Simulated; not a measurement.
# What HF and r²SCAN cost for AlSiNH2ClF

AlSiNH2ClF (SMILES F[Si]1=[NH+][AlH-]1[Cl]) has 7 atoms, and is taken here as neutral and with spin multiplicity 1. A run at the r²SCAN-D4/def2-SVP level (92 basis functions) needed 5.1 s, on 1 thread of an Intel Xeon at 2.5 GHz (Skylake/Cascade Lake). Every run below took under ten seconds.

Neighbour distances include: Al–Cl 2.02 Å, Al–Si 2.47 Å, Si–F 1.64 Å, Si–N 1.70 Å. Single points, run with an electronic-structure code. Each run used 1 thread of an Intel Xeon at 2.5 GHz (Skylake/Cascade Lake).
- r²SCAN-D4 (def2-SVP, 92 functions; no search from other starts): 5.1 s; energy −1147.47201 hartree
- HF (STO-3G, 39 functions): 0.60 s; energy −1132.25311 hartree

No ratio is drawn from the two times, since the runs differ in settings.

The r²SCAN-D4/def2-SVP run was launched with `dft run input.yaml --threads 1 --pin off --max-ram 2610MiB --events-out events.jsonl --progress --plain --runs-dir runs`.

Each time is the wall time of a single run on a shared host, where other jobs can slow it. The program was a development build of December 2026, and later builds may differ in speed. Unless noted, its times include a search for a lower state from other starts. The results hold for the settings shown, and need not be converged.
